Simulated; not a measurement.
# CHAlS2: results and run times by method

CHAlS2 has 5 atoms, and is taken here as neutral and with spin multiplicity 1. A run at the r²SCAN-D4/def2-SVP level (73 basis functions) finished in 4.2 s, on 1 thread of an Intel Xeon at 2.5 GHz (Skylake/Cascade Lake).

Neighbour distances: Al–S 2.10 to 2.60 Å, C–S 1.55 Å, Al–C 2.15 Å, Al–H 1.53 Å. Single points, computed with an electronic-structure code. Hardware for each run: 1 thread of an Intel Xeon at 2.5 GHz (Skylake/Cascade Lake).
- r²SCAN-D4 (def2-SVP, 73 functions; no search from other starts): 4.2 s; energy −1076.98280 hartree
- HF (STO-3G, 33 functions): 0.77 s; energy −1063.14058 hartree

No ratio is drawn from the two times, since the runs differ in settings.

The r²SCAN-D4/def2-SVP run was launched with `dft run input.yaml --threads 1 --pin off --max-ram 2610MiB --events-out events.jsonl --progress --plain --runs-dir runs`.

Each time is the wall time of a single run on a shared host, where other jobs can slow it. The program was a development build of December 2026, and later builds may differ in speed. Unless noted, its times include a search for a lower state from other starts. Results belong to these settings; their convergence is not shown here.
